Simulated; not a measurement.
RbPdI3: results and run times by method

The system is a crystal of composition RbPdI3. A relaxation of cell and atoms at the r²SCAN+rVV10 level (10 atoms, 4×4×4 k mesh) took 49 s, on 4 threads of an Arm Neoverse V1. Every run below took under a minute.

Starting cell: 10 atoms, space group Pm-3m, edges of 7.813 Å, angles of 60°, 33.73 Å³ per atom. Relaxation of cell and atoms, computed with an electronic-structure code. Further output: fields on a grid. Settings: plane waves to 500 eV with PAW; a 4×4×4 k mesh; no spin polarisation. r²SCAN+rVV10 took 49 s on 4 threads of an Arm Neoverse V1. Result: relaxed volume 34.53 Å³/atom, no gap.

Starting cell: 10 atoms, space group Fm-3m, edges of 8.603 Å, angles of 60°, 45.03 Å³ per atom. Relaxation of cell and atoms, run with an electronic-structure code. Settings: plane waves to 420 eV with PAW; a 4×4×4 k mesh; no spin polarisation. PBEsol took 32 s on 4 threads of an Arm Neoverse V1. Result: relaxed volume 33.73 Å³/atom, no gap.

The r²SCAN+rVV10 run was launched with:
    dft run input.yaml --threads 4 --pin off --max-ram 4608MiB --backend cpu --events-out ev --progress --plain --runs-dir out

Each time is the wall time of a single run on a host shared with other jobs, which makes it rough. The times of the program are those of a development build of December 2026. Results belong to these settings; their convergence is not shown here.
